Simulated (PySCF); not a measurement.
# C4H6F2Se: results and run times by method

C4H6F2Se (SMILES CC(=[Se])C(F)CF) has 13 atoms, and is taken here as neutral and with spin multiplicity 1. An NMR calculation at the PBE0/pcSseg-1 level (173 basis functions) finished in 28 s in PySCF, on 1 thread of an Intel Xeon Platinum 8488C (Sapphire Rapids). Every run below took under a minute.

Neighbour distances: C–Se 1.76 Å, C–F 1.37 to 1.38 Å, C–C 1.48 to 1.54 Å, C–H 1.09 to 1.10 Å. NMR calculations, run with PySCF 2.14.0 (with in-house routines). Settings: pcSseg-1 (173 functions); density fitting. Hardware for each run: 1 thread of an Intel Xeon Platinum 8488C (Sapphire Rapids).

| Method | Mean C shielding (ppm) | Mean H shielding (ppm) | HOMO–LUMO gap (eV) | Wall time | Notes |
| --- | --- | --- | --- | --- | --- |
| CAM-B3LYP | 43.0 | 27.23 | 6.28 | 32 s |  |
| PBE0 | 49.1 | 27.13 | 3.87 | 28 s | also field gradients and a triplet excitation |

No ratio is drawn from the two times, since the runs differ in settings.

Each time is the wall time of a single run on a shared host, where other jobs can slow it. The results hold for the settings shown, and need not be converged.
